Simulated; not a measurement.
# Zn2H4O2: results and run times by method

Zn2H4O2 has 8 atoms, and is taken here with a charge of +1 and with spin multiplicity 2. A run at the PBE0-DH/6-31G* level (104 basis functions) took 5.5 s, on 4 threads of an Intel Xeon Platinum 8259CL (Cascade Lake). Every run below took under ten seconds.

Neighbour distances: Zn–Zn 2.96 Å, Zn–O 1.93 Å, Zn–H 1.53 Å, O–H 0.96 Å. Single points, computed with an electronic-structure code. Settings: unrestricted; no search from other starts. Each one ran with 4 threads of an Intel Xeon Platinum 8259CL (Cascade Lake).

| Method | Basis | Energy (hartree) | Wall time | Notes |
| --- | --- | --- | --- | --- |
| PBE-D4 | def2-TZVP (182 functions) | −3710.73780 | 4.7 s | started from an earlier run |
| r²SCAN-D4 | def2-TZVP (182 functions) | −3711.33475 | 9.5 s | started from an earlier run |
| PBE0-D4 | def2-TZVP (182 functions) | −3710.76090 | 9.5 s | started from an earlier run |
| PBE0-DH | 6-31G* (104 functions) | −3709.82317 | 5.5 s | 12 frozen orbitals |

No ratio to PBE-D4/def2-TZVP is drawn for r²SCAN-D4/def2-TZVP, PBE0-D4/def2-TZVP or PBE0-DH/6-31G*, because of different settings or a start from an earlier run.

The PBE0-DH/6-31G* run was launched with `dft run in.yaml --threads 4 --pin off --events-out ev --progress --plain --max-ram 3916MiB`.

Times are wall-clock times, each measured once on a shared host, where other jobs can slow it. The times of the program are those of a development build of December 2026. Results belong to these settings; their convergence is not shown here.
